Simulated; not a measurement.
# What PBE and r²SCAN cost for HfGeS

The system is a crystal of composition HfGeS. A relaxation of cell and atoms at the r²SCAN level (6 atoms, 9×9×4 k mesh) finished in 2.4 min, on 2 threads of an Arm Neoverse V1. Every run below took under ten minutes.

Starting cell: 6 atoms, space group P4/nmm, edges of 3.610, 3.610 and 7.940 Å, angles of 90°, 17.25 Å³ per atom. Relaxations of cell and atoms, computed with an electronic-structure code. Settings: no spin polarisation.
- LDA (plane waves to 420 eV with PAW (an earlier set); 9×9×4 mesh): 74 s on 2 threads of an Arm Neoverse V1; relaxed volume 16.51 Å³/atom, no gap
- PBE (plane waves to 420 eV with PAW (an earlier set); 9×9×4 mesh): 65 s on 2 threads of an Arm Neoverse V1; relaxed volume 17.61 Å³/atom, no gap
- r²SCAN (plane waves to 500 eV with PAW (an earlier set); 9×9×4 mesh): 2.4 min on 2 threads of an Arm Neoverse V1; relaxed volume 17.37 Å³/atom, no gap
- r²SCAN (plane waves to 500 eV with PAW; 10×10×6 mesh; also fields on a grid): 8.0 min on 1 thread of an Arm Neoverse V1; relaxed volume 17.37 Å³/atom, no gap

No ratio to PBE is drawn for r²SCAN (9×9×4 mesh) or r²SCAN (10×10×6 mesh), since the runs differ in hardware or settings.

The r²SCAN (9×9×4 mesh) run was launched with `dft run input.yaml --threads 2 --pin off --max-ram 5632MiB --backend cpu --events-out ev --progress --plain --runs-dir out`.

Each time is the wall time of a single run on a host shared with other jobs, which makes it rough. The program was a development build of December 2026, and later builds may differ in speed. Results belong to these settings; their convergence is not shown here.
